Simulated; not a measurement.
# Timings for Mo32TeS63: PBE, HSE06 and more

The system is a supercell of composition Mo32TeS63 with a charge of +1 per cell. A run at the HSE06 level (96 atoms, 1×1×1 shifted k mesh) took 2.2 min, on one NVIDIA H100 GPU and 4 threads of an AMD EPYC 7R13 (Zen 3), building on an earlier run. Every run below took under five minutes.

Cell: 96 atoms, edges of 12.489, 12.489 and 12.083 Å, angles of 90°, 90° and 120°, 17.00 Å³ per atom. Single points with forces, computed with an electronic-structure code. Settings: spin-polarised; total moment held. Each run used one NVIDIA H100 GPU and 4 threads of an AMD EPYC 7R13 (Zen 3).
- PBE (plane waves to 420 eV with PAW (an earlier set); 2×2×2 shifted mesh; started from an earlier run; also populations, field gradients and analysis of states): 45 s; no gap, largest force 0.042 eV/Å, net moment 1.00 μB
- r²SCAN (plane waves to 500 eV with PAW (an earlier set); 1×1×1 shifted mesh): 22 s; gap 0.05 eV, largest force 0.358 eV/Å, net moment 1.00 μB
- HSE06 (plane waves to 420 eV with PAW (an earlier set); 1×1×1 shifted mesh; started from an earlier run; also populations, field gradients and analysis of states): 2.2 min; largest force 0.708 eV/Å

No ratio to PBE is drawn for r²SCAN or HSE06, since the runs differ in settings. At one k point in this cell, the results of HSE06 may be off.

Times are wall-clock times, each measured once on a shared host, where other jobs can slow it. Other jobs may have used the GPU too. The times of the program are those of a development build of December 2026. With spin, its times can include a search for a lower state. Gaps lie between the cell's highest filled and lowest empty level on the k mesh. The results hold for the settings shown, and need not be converged.
